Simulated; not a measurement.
# Si215C at 2 levels of theory: results, times and hardware

The system is a supercell of composition Si215C. A relaxation of the atoms at the r²SCAN level (216 atoms, 1×1×1 k mesh) took 10 min, on 8 threads of an Arm Neoverse V2.

Starting cell: 216 atoms, edges of 16.293 Å, angles of 90°, 20.02 Å³ per atom. Relaxations of the atoms, computed with an electronic-structure code. Settings: a 1×1×1 k mesh; no spin polarisation.

| Method | Basis | Gap (eV) | Wall time | Hardware |
| --- | --- | --- | --- | --- |
| PBE | PAW, 420 eV | 0.66 | 4.1 min | 8 threads, Intel Xeon Platinum 8488C (Sapphire Rapids) |
| r²SCAN | PAW, 500 eV | 0.84 | 10 min | 8 threads, Arm Neoverse V2 |

No cost ratio is given, since the runs differ in hardware and settings.

The r²SCAN run was launched with `dft run input.yaml --threads 8 --pin off --max-ram 18432MiB --backend cpu --events-out ev --progress --plain --runs-dir out`.

Each time is the wall time of a single run on a shared host, where other jobs can slow it. The times of the program are those of a development build of December 2026. Gaps lie between the cell's highest filled and lowest empty level on the k mesh. Results belong to these settings; their convergence is not shown here.
